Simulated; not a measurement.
# LiMgGeNH at 2 levels of theory: results, times and hardware

LiMgGeNH (SMILES [Li]1[Mg][NH][Ge]1) has 5 atoms, and is taken here as neutral and with spin multiplicity 2. A run at the r²SCAN-D4/def2-SVP level (78 basis functions) took 6.9 s, on 1 thread of an Arm Neoverse V2. Every run below took under ten seconds.

Neighbour distances include: Ge–N 1.74 Å, Li–Ge 2.66 Å, Mg–N 2.10 Å, Li–Mg 2.49 Å. Single points, run with an electronic-structure code. Settings: unrestricted. Each run used 1 thread of an Arm Neoverse V2.
- r²SCAN-D4 (def2-SVP, 78 functions; no search from other starts): 6.9 s; energy −2339.49355 hartree
- HF (STO-3G, 38 functions): 1.6 s; energy −2310.55884 hartree

No ratio is drawn from the two times, since the runs differ in settings. ⟨S²⟩ of the unrestricted determinant reaches 1.27, against 0.75 for a pure spin state.

The r²SCAN-D4/def2-SVP run was launched with `dft run input.yaml --threads 1 --pin off --max-ram 2610MiB --events-out events.jsonl --progress --plain --runs-dir runs`.

Times are wall-clock times, each measured once on a host shared with other jobs, which makes it rough. The times of the program are those of a development build of December 2026. Unless noted, its times include a search for a lower state from other starts. The results hold for the settings shown, and need not be converged.
